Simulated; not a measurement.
# Timings for TiSi12O24: PBE, r²SCAN and more

The system is a supercell of composition TiSi12O24 with a charge of +3 per cell. A run at the r²SCAN level (37 atoms, 1×1×1 shifted k mesh) finished in 17 s, on 8 threads of an Arm Neoverse V1. Every run below took under a minute.

Cell: 37 atoms, edges of 7.454, 7.454 and 10.042 Å, angles of 70.3°, 70.3° and 71.4°, 13.00 Å³ per atom. Single points with forces, computed with an electronic-structure code. Settings: a 1×1×1 shifted k mesh; spin-polarised; total moment held. Hardware for each run: 8 threads of an Arm Neoverse V1.
- LDA (plane waves to 420 eV with PAW (an earlier set)): 8.0 s; gap 0.26 eV, net moment 1.00 μB
- PBE (plane waves to 550 eV with PAW (an earlier set)): 12 s; gap 0.63 eV, largest force 0.018 eV/Å, net moment 1.00 μB
- r²SCAN (plane waves to 500 eV with PAW (an earlier set)): 17 s; gap 1.27 eV, largest force 0.380 eV/Å, net moment 1.00 μB

No ratio to PBE is drawn for r²SCAN, since the runs differ in settings.

The r²SCAN run was launched with `dft run input.yaml --threads 8 --pin off --max-ram 19783MiB --backend cpu --events-out ev --progress --plain --runs-dir out`.

Each time is the wall time of a single run on a host shared with other jobs, which makes it rough. The program was a development build of December 2026, and later builds may differ in speed. With spin, its times can include a search for a lower state. Gaps lie between the cell's highest filled and lowest empty level on the k mesh. The 1×1×1 mesh is coarse, and a denser one would cost more. Some runs may not have reached the lowest state. Results belong to these settings; their convergence is not shown here.
